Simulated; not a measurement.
# CH4MoO3: results and run times by method

CH4MoO3 has 9 atoms, and is taken here as neutral and with spin multiplicity 1. A run at the CCSD(T)/def2-TZVP level (188 basis functions) finished in 1.8 min, on 4 threads of an Arm Neoverse V2, building on an earlier run. Every run below took under five minutes.

Neighbour distances: Mo–O 1.88 Å, Mo–C 1.73 Å, O–H 0.97 Å, C–H 1.10 Å. Single points, computed with an electronic-structure code. Settings: no search from other starts. Each run used 4 threads of an Arm Neoverse V2.

| Method | Basis | Energy (hartree) | Correlation energy (hartree) | HOMO–LUMO gap (eV) | Dipole (D) | Wall time | Notes |
| --- | --- | --- | --- | --- | --- | --- | --- |
| BLYP-D4 | def2-TZVP (188 functions) | −334.55988 | – | 4.14 | – | 1.8 s | core potential; started from an earlier run |
| PBE-D4 | def2-TZVP (188 functions) | −334.36082 | – | 4.21 | 2.46 | 1.9 s | core potential; started from an earlier run; also forces |
| B97M-V | def2-TZVP (188 functions) | −334.52900 | – | 4.57 | – | 6.5 s | core potential; started from an earlier run |
| r²SCAN-D4 | def2-TZVP (188 functions) | −334.50985 | – | 4.54 | – | 3.2 s | core potential; started from an earlier run |
| HF | STO-3G (51 functions) | −4197.23885 | – | 13.99 | – | 0.30 s |  |
| LC-ωPBE | def2-TZVP (188 functions) | −334.42141 | – | 11.28 | – | 2.1 s | core potential; started from an earlier run |
| PBE0-D4 | def2-TZVP (188 functions) | −334.28911 | – | 6.32 | – | 2.2 s | core potential; started from an earlier run |
| ωB97M-V | def2-TZVP (188 functions) | −334.39870 | – | 10.62 | – | 7.5 s | core potential; started from an earlier run |
| B2PLYP | def2-TZVP (188 functions) | −334.31185 | – | – | – | 3.9 s | 4 frozen orbitals; core potential; started from an earlier run |
| RPA@PBE | def2-TZVP (188 functions) | −334.35903 | −2.00717 | – | – | 3.8 s | 4 frozen orbitals; core potential; started from an earlier run |
| CCSD(T) | def2-TZVP (188 functions) | −333.85769 | −1.42098 | – | – | 1.8 min | 4 frozen orbitals; core potential; started from an earlier run |

No ratio to PBE-D4/def2-TZVP is drawn for the higher levels, since the runs differ in settings.

The CCSD(T)/def2-TZVP run was launched with `dft run in.yaml --threads 4 --pin off --events-out ev --progress --plain --max-ram 3916MiB`.

Each time is the wall time of a single run on a shared host, where other jobs can slow it. The times of the program are those of a development build of December 2026. Results belong to these settings; their convergence is not shown here.
